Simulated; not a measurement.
# VBiO4: results and run times by method

VBiO4 has 6 atoms, and is taken here as neutral and with spin multiplicity 1. A run at the PBE0-D4/def2-TZVP level (219 basis functions) needed 6.0 s, on 4 threads of an Arm Neoverse V1, building on an earlier run. Every run below took under a minute.

Neighbour distances: V–Bi 2.56 Å, Bi–O 2.35 Å, V–O 1.78 to 1.96 Å, O–O 1.43 Å. Single points, run with an electronic-structure code. Settings: def2-TZVP (219 functions); no search from other starts; core potential; started from an earlier run. Each one ran with 4 threads of an Arm Neoverse V1.

| Method | Energy (hartree) | HOMO–LUMO gap (eV) | Dipole (D) | Wall time | Notes |
| --- | --- | --- | --- | --- | --- |
| PBE-D4 | −1459.15339 | 1.17 | 2.68 | 3.0 s | also forces |
| r²SCAN-D4 | −1459.53898 | 1.36 | – | 6.0 s |  |
| HF | −1455.73386 | 6.88 | – | 11 s |  |
| BHLYP-D4 | −1459.17881 | 4.03 | – | 14 s |  |
| PBE0-D4 | −1459.03670 | 2.72 | – | 6.0 s |  |

No ratio to PBE-D4 is drawn for r²SCAN-D4, BHLYP-D4 or PBE0-D4, since the runs differ in settings.

The PBE0-D4 run was launched with `dft run in.yaml --threads 4 --pin off --events-out ev --progress --plain --max-ram 4787MiB`.

Times are wall-clock times, each measured once on a shared host, where other jobs can slow it. The times of the program are those of a development build of December 2026. The results hold for the settings shown, and need not be converged.
